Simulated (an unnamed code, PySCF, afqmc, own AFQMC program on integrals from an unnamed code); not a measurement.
# The cost of calculations on CH3O

CH3O has 5 atoms, and is taken here with a charge of +1 and with spin multiplicity 3, which need not be its ground state.

Neighbour distances: C–O 1.36 Å, C–H 1.10 Å. Single points, run with the unnamed code. Settings: unrestricted.

| Method | Basis | Energy (hartree) | Correlation energy (hartree) | Wall time | Hardware | Notes |
| --- | --- | --- | --- | --- | --- | --- |
| PBE | cc-pVDZ (43 functions) | −114.53821 | – | 0.66 s | 1 thread, Arm Neoverse V2 |  |
| revPBE | cc-pVDZ (43 functions) | −114.64460 | – | 0.66 s | 1 thread, Arm Neoverse V2 |  |
| r²SCAN | cc-pVDZ (43 functions) | −114.61155 | – | 1.5 s | 1 thread, Arm Neoverse V2 |  |
| HF | cc-pVDZ (43 functions) | −114.07516 | – | 0.21 s | 1 thread, Arm Neoverse V2 |  |
| B3LYP | cc-pVDZ (43 functions) | −114.66932 | – | 0.66 s | 1 thread, Arm Neoverse V2 |  |
| PBE0 | cc-pVDZ (43 functions) | −114.54080 | – | 0.66 s | 1 thread, Arm Neoverse V2 |  |
| ωB97M-V | cc-pVDZ (43 functions) | −114.61361 | – | 2.9 s | 1 thread, Arm Neoverse V2 |  |
| B2PLYP | cc-pVDZ (43 functions) | −114.55533 | – | 0.84 s | 1 thread, Arm Neoverse V2 | 2 frozen orbitals |
| RPA@PBE | cc-pVDZ (43 functions) | −114.52177 | −0.48932 | 0.81 s | 1 thread, Arm Neoverse V2 | 2 frozen orbitals |
| CCSD(T) | cc-pVDZ (43 functions) | −114.37608 | −0.30092 | 0.99 s | 1 thread, Arm Neoverse V2 | 2 frozen orbitals |
| CCSD(T) | def2-TZVPP (104 functions) | −114.48444 | −0.37105 | 9.5 s | 1 × NVIDIA H100 + 1 thread, AMD EPYC 7R13 (Zen 3) | 2 frozen orbitals |
| CCSD(T) | def2-QZVPP (204 functions) | −114.51259 | −0.39401 | 26 s | 4 threads, Arm Neoverse V1 | 2 frozen orbitals |
| CCSDT(Q) | cc-pVDZ (43 functions) | −114.37771 | −0.30255 | 25 s | 1 thread, Arm Neoverse V2 | 2 frozen orbitals |

No ratio to PBE/cc-pVDZ is drawn for the higher levels, because of different hardware or settings or searches for a lower state. CCSDT(Q)/cc-pVDZ lies 1.63 millihartree below CCSD(T)/cc-pVDZ.

The geometry is the same as above. Single points, run with afqmc (an in-house AFQMC program). Settings: unrestricted; 12 correlated electrons; integrals made beforehand.

| Method | Basis | Energy (hartree) | Notes |
| --- | --- | --- | --- |
| AFQMC/HF | cc-pVDZ (43 functions) | −114.38456 | phaseless, with the HF trial state; statistical error 2.46 millihartree |
| AFQMC/HF | cc-pVQZ (200 functions) | −114.51506 | phaseless, with the HF trial state; statistical error 1.04 millihartree |

Another geometry was used too. Neighbour distances: C–O 1.35 Å, C–H 1.11 to 1.12 Å. Single points, computed with PySCF 2.14.0 (with in-house routines). Settings: unrestricted.

| Method | Basis | Energy (hartree) | Correlation energy (hartree) | Notes |
| --- | --- | --- | --- | --- |
| BLYP-D3(BJ) | ma-def2-TZVP (88 functions) | −114.68765 | – | density fitting |
| HF | jun-cc-pV(T+d)Z (120 functions) | −114.10837 | – | density fitting |
| PBE0-D3(BJ) | ma-def2-TZVP (88 functions) | −114.57845 | – | density fitting |
| MP2 | jun-cc-pV(T+d)Z (120 functions) | −114.43380 | −0.32541 | 2 frozen orbitals |
| CCSD(T) | jun-cc-pV(T+d)Z (120 functions) | −114.48408 | −0.37569 | 2 frozen orbitals |

MP2/jun-cc-pV(T+d)Z gives 87 % of the correlation energy of CCSD(T)/jun-cc-pV(T+d)Z. The T1 diagnostic reaches 0.057, so coupled cluster is less dependable here than usual.

The AFQMC/HF/cc-pVQZ run was launched with `afqmc ham --method phaseless --trial hf --walkers 200 --populations 10 --least-time 40 --time-step 0.005 --steps-per-block 20 --equilibration-blocks 112 --max-blocks 4000 --target-error 0.0010500000000000002 --factor-cut 1e-05 --start spin_pure --seed 1102 --taylor-order 6`.

Each time is the wall time of a single run on a shared host, where other jobs can slow it. Other jobs may have used the GPU too. The unnamed code was a development build of December 2026, and later builds may differ in speed. Unless noted, its times include a search for a lower state from other starts. The results hold for the settings shown, and need not be converged.
